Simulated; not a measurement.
# What PBE and CCSDT(Q) cost for AsF

AsF has 2 atoms, and is taken here as neutral and with spin multiplicity 5, which need not be its ground state. A run at the CCSDT(Q)/aug-cc-pVDZ level (59 basis functions) needed 50 s, on 1 thread of an Arm Neoverse V2.

No bond of normal length joins F and As, which come within 2.23 Å. Single points, run with an electronic-structure code. Settings: aug-cc-pVDZ (59 functions); unrestricted. Hardware for each run: 1 thread of an Arm Neoverse V2.

| Method | Energy (hartree) | Correlation energy (hartree) | Wall time | Notes |
| --- | --- | --- | --- | --- |
| LDA | −2331.52891 | – | 2.7 s |  |
| PBE | −2335.05593 | – | 6.0 s |  |
| r²SCAN | −2335.43729 | – | 22 s |  |
| HF | −2333.49996 | – | 1.9 s |  |
| B3LYP | −2335.52703 | – | 8.0 s |  |
| PBE0 | −2335.12616 | – | 7.5 s |  |
| ωB97M-V | −2335.34354 | – | 35 s |  |
| B2PLYP | −2335.00615 | – | 6.0 s | 15 frozen orbitals |
| RPA@PBE | −2333.86671 | −0.40137 | 16 s | 15 frozen orbitals |
| CCSD(T) | −2333.75110 | −0.25242 | 7.5 s | 15 frozen orbitals |
| CCSDT(Q) | −2333.75207 | −0.25338 | 50 s | 15 frozen orbitals |

No ratio to PBE is drawn for the higher levels, because of searches for a lower state. Some correlated runs don't start from the lowest Hartree–Fock determinant. CCSDT(Q) lies 0.97 millihartree below CCSD(T).

The CCSDT(Q) run was launched with `dft run in.yaml --threads 1 --pin off --events-out ev --progress --plain --max-ram 2393MiB`.

Times are wall-clock times, each measured once on a shared host, where other jobs can slow it. The program was a development build of December 2026, and later builds may differ in speed. Unless noted, its times include a search for a lower state from other starts. The results hold for the settings shown, and need not be converged.
